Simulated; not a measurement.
What r²SCAN and CCSD(T) cost for SnHO

SnHO (SMILES [OH+]=[Sn]) has 3 atoms, and is taken here with a charge of +1 and with spin multiplicity 3, which need not be its ground state. A run at the CCSD(T)/def2-TZVPP level (95 basis functions) needed 79 s, on 1 thread of an AMD EPYC (Zen 3).

Neighbour distances: Sn–O 2.47 Å, O–H 0.99 Å. Single points, run with an electronic-structure code. Settings: unrestricted; core potential. Hardware for each run: 1 thread of an AMD EPYC (Zen 3).

Method   Basis                       Energy (hartree)  Correlation energy (hartree)  Wall time  Notes
PBE0     def2-TZVPD (105 functions)  −289.71012        –                             63 s       also forces
CCSD(T)  def2-TZVPP (95 functions)   −289.01220        −0.47604                      79 s       5 frozen orbitals

No ratio is drawn from the two times, since the runs differ in settings.

Another geometry was used too. Neighbour distances: Sn–O 2.41 Å, O–H 0.98 Å. Single point, computed with an electronic-structure code. Settings: def2-SVP (45 functions); unrestricted; no search from other starts; core potential. r²SCAN-D4 took 3.6 s on 1 thread of an AMD EPYC (Zen 3). Result: energy −289.72386 hartree.

The CCSD(T)/def2-TZVPP run was launched with:
    dft run input.yaml --threads 1 --pin off --max-ram 2610MiB --events-out events.jsonl --progress --plain --runs-dir runs

Each time is the wall time of a single run on a host shared with other jobs, which makes it rough. The times of the program are those of a development build of December 2026. Unless noted, its times include a search for a lower state from other starts. Results belong to these settings; their convergence is not shown here.
